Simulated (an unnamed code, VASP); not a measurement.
# Timings for BaPdP: r²SCAN

The system is a crystal of composition BaPdP. A relaxation of cell and atoms at the r²SCAN+rVV10 level (6 atoms, 6×6×6 k mesh) needed 2.7 h in VASP, with 1 MPI rank on an AMD EPYC (Zen 5).

Starting cell: 6 atoms, space group R-3m, edges of 6.508 Å, angles of 48.9°, 23.93 Å³ per atom. Relaxation of cell and atoms, run with VASP 6.6.1. Settings: plane waves to 550 eV with PAW (Ba_sv, P, Pd); a 6×6×6 k mesh; no spin polarisation. r²SCAN+rVV10 took 2.7 h with 1 MPI rank on an AMD EPYC (Zen 5). Result: relaxed volume 25.25 Å³/atom, no gap.

The time of r²SCAN+rVV10 includes a first relaxation with PBE, which took 22 min.

Starting cell: 6 atoms, space group R-3m, edges of 8.327 Å, angles of 33.1°, 25.51 Å³ per atom. Relaxation of cell and atoms, run with the unnamed code. Settings: plane waves to 420 eV with PAW; a 6×6×6 k mesh; no spin polarisation. PBEsol result: relaxed volume 23.93 Å³/atom, no gap.

Each step of the r²SCAN+rVV10 run was launched with `mpirun -np 1 vasp_std > vasp.out`.

Each time is the wall time of a single run on a shared host, where other jobs can slow it. The unnamed code was a development build of December 2026. The results hold for the settings shown, and need not be converged.
